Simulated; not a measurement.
# How long does r²SCAN take for C2H8Si2?

C2H8Si2 (SMILES [SiH2]CC[SiH2+]) has 12 atoms, and is taken here with a charge of +1 and with spin multiplicity 2. A run at the r²SCAN-D4/def2-SVP level (104 basis functions) took 3.6 s, on 2 threads of an Arm Neoverse V1. Every run below took under ten seconds.

Neighbour distances: Si–C 1.91 Å, C–C 1.55 Å, Si–H 1.45 to 1.46 Å, C–H 1.09 Å. Single points, run with an electronic-structure code. Settings: unrestricted. Each one ran with 2 threads of an Arm Neoverse V1.

| Method | Basis | Energy (hartree) | Wall time | Notes |
| --- | --- | --- | --- | --- |
| r²SCAN-D4 | def2-SVP (104 functions) | −659.32248 | 3.6 s | no search from other starts |
| HF | STO-3G (36 functions) | −650.44883 | 0.18 s |  |

No ratio is drawn from the two times, since the runs differ in settings.

The r²SCAN-D4/def2-SVP run was launched with `dft run input.yaml --threads 2 --pin off --max-ram 4350MiB --events-out events.jsonl --progress --plain --runs-dir runs`.

Each time is the wall time of a single run on a host shared with other jobs, which makes it rough. The times of the program are those of a development build of December 2026. Unless noted, its times include a search for a lower state from other starts. The results hold for the settings shown, and need not be converged.
